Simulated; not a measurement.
# The cost of calculations on Cs

The system is a crystal of composition Cs. A run at the r²SCAN level (4 atoms, 6×4×4 k mesh) finished in 3.1 min, on 1 thread of an Arm Neoverse N1. Every run below took under five minutes.

Cell: 4 atoms, space group Pbcm, edges of 5.519, 10.052 and 8.988 Å, angles of 90°, 124.66 Å³ per atom. Single points with forces and stress, computed with an electronic-structure code. Settings: no spin polarisation.
- PBE (plane waves to 420 eV with PAW; 5×3×3 mesh; also populations and field gradients): 7.5 s on 1 thread of an Intel Xeon Platinum 8488C (Sapphire Rapids); no gap, pressure −0.1 GPa, largest force 0.021 eV/Å
- PBEsol (plane waves to 420 eV with PAW; 8×4×6 mesh; also analysis of states): 4.3 min on 1 thread of an Arm Neoverse V2; no gap, pressure −0.2 GPa, largest force 0.019 eV/Å
- r²SCAN (plane waves to 500 eV with PAW; 6×4×4 mesh; also Bader charges and fields on a grid): 3.1 min on 1 thread of an Arm Neoverse N1; no gap, pressure 0.0 GPa, largest force 0.017 eV/Å

No ratio to PBE is drawn for r²SCAN, since the runs differ in hardware and settings.

The r²SCAN run was launched with `dft run input.yaml --threads 1 --pin off --max-ram 2560MiB --backend cpu --events-out ev --progress --plain --runs-dir out`.

Each time is the wall time of a single run on a host shared with other jobs, which makes it rough. The times of the program are those of a development build of December 2026. Results belong to these settings; their convergence is not shown here.
